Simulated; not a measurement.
# SnSi2H4Cl at 3 levels of theory: results, times and hardware

SnSi2H4Cl (SMILES [SiH3][Sn]=[SiH]Cl) has 8 atoms, and is taken here as neutral and with spin multiplicity 2. A run at the CCSD(T)/def2-SVP level (100 basis functions) needed 30 s, on 2 threads of an Arm Neoverse V2.

Neighbour distances: Sn–Si 2.57 to 2.69 Å, Si–Cl 2.09 Å, Si–H 1.50 Å. Single points, run with an electronic-structure code. Settings: unrestricted; core potential. Hardware for each run: 2 threads of an Arm Neoverse V2.
- MP2 (def2-TZVPP, 232 functions; 19 frozen orbitals): 19 s; energy −1253.82191 hartree, correlation energy −0.72965 hartree
- CCSD(T) (def2-SVP, 100 functions; 19 frozen orbitals): 30 s; energy −1253.20703 hartree, correlation energy −0.48544 hartree

No cost ratio is given, since the runs differ in settings.

Another geometry was used too. Neighbour distances: Sn–Si 2.48 to 2.59 Å, Si–Cl 2.04 Å, Si–H 1.47 Å. Single point, run with an electronic-structure code. Settings: def2-SVP (100 functions); unrestricted; no search from other starts; core potential. r²SCAN-D4 took 4.8 s on 2 threads of an Arm Neoverse V2. Result: energy −1255.56328 hartree.

The CCSD(T)/def2-SVP run was launched with `dft run input.yaml --threads 2 --pin off --max-ram 4350MiB --events-out events.jsonl --progress --plain --runs-dir runs`.

Each time is the wall time of a single run on a host shared with other jobs, which makes it rough. The times of the program are those of a development build of December 2026. Unless noted, its times include a search for a lower state from other starts. Results belong to these settings; their convergence is not shown here.
